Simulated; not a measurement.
# Timings for C4H5F3S: HF and r²SCAN

C4H5F3S (SMILES C=CSCC(F)(F)F) has 13 atoms, and is taken here as neutral and with spin multiplicity 1. A run at the r²SCAN-D4/def2-SVP level (141 basis functions) finished in 1.9 s, on 4 threads of an Arm Neoverse V1. Every run below took under ten seconds.

Neighbour distances: C–S 1.76 to 1.82 Å, C–F 1.33 to 1.35 Å, C–C 1.32 to 1.52 Å, C–H 1.08 to 1.09 Å. Single points, run with an electronic-structure code. Each one ran with 4 threads of an Arm Neoverse V1.

| Method | Basis | Energy (hartree) | Wall time | Notes |
| --- | --- | --- | --- | --- |
| r²SCAN-D4 | def2-SVP (141 functions) | −852.42874 | 1.9 s | no search from other starts |
| HF | STO-3G (49 functions) | −839.79698 | 0.20 s |  |

No cost ratio is given, since the runs differ in settings.

The r²SCAN-D4/def2-SVP run was launched with `dft run input.yaml --threads 4 --pin off --max-ram 7830MiB --events-out events.jsonl --progress --plain --runs-dir runs`.

Times are wall-clock times, each measured once on a host shared with other jobs, which makes it rough. The program was a development build of December 2026, and later builds may differ in speed. Unless noted, its times include a search for a lower state from other starts. The results hold for the settings shown, and need not be converged.
